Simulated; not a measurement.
# The cost of calculations on AgInAl4Se8

The system is a crystal of composition AgInAl4Se8. A run at the r²SCAN level (14 atoms, 5×5×4 k mesh) finished in 6.4 min, on 1 thread of an Arm Neoverse V1. Every run below took under ten minutes.

Cell: 14 atoms, space group C2, edges of 6.769, 6.769 and 8.179 Å, angles of 90.2°, 90.2° and 105.8°, 25.75 Å³ per atom. Single points with forces, stress, populations and field gradients, run with an electronic-structure code. Settings: a 5×5×4 k mesh; no spin polarisation. Each run used 1 thread of an Arm Neoverse V1.
- PBE (plane waves to 420 eV with PAW): 4.0 min; gap 0.80 eV, pressure 1.8 GPa, largest force 0.258 eV/Å
- r²SCAN (plane waves to 500 eV with PAW): 6.4 min; gap 1.17 eV, pressure 0.1 GPa, largest force 0.039 eV/Å

No ratio is drawn from the two times, since the runs differ in settings.

The r²SCAN run was launched with `dft run input.yaml --threads 1 --pin off --max-ram 2560MiB --backend cpu --events-out ev --progress --plain --runs-dir out`.

Each time is the wall time of a single run on a shared host, where other jobs can slow it. The program was a development build of December 2026, and later builds may differ in speed. Gaps are read on the k mesh, which can miss the band edges. Results belong to these settings; their convergence is not shown here.
